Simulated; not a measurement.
# Na8Cl8 at 2 levels of theory: results, times and hardware

Na8Cl8 has 16 atoms, and is taken here with a charge of −1 and with spin multiplicity 2. A run at the PBE0-D4/def2-SVP level (264 basis functions) needed 38 s, on 4 threads of an Arm Neoverse V2. Every run below took under a minute.

Neighbour distances: Na–Cl 2.52 to 2.73 Å, Na–Na 3.42 to 3.64 Å. Single points, run with an electronic-structure code. Settings: def2-SVP (264 functions); unrestricted; no search from other starts. Each one ran with 4 threads of an Arm Neoverse V2.

| Method | Energy (hartree) | Wall time | Notes |
| --- | --- | --- | --- |
| PBE-D4 | −4976.94987 | 20 s | started from an earlier run |
| PBE0-D4 | −4977.39503 | 38 s |  |

No ratio is drawn from the two times, since the runs differ in settings. The highest filled level lies above zero in at least one run, where the extra charge is then held only by the finite basis.

The PBE0-D4 run was launched with `dft run in.yaml --threads 4 --pin off --events-out ev --progress --plain --max-ram 6963MiB`.

Each time is the wall time of a single run on a shared host, where other jobs can slow it. The times of the program are those of a development build of December 2026. Results belong to these settings; their convergence is not shown here.
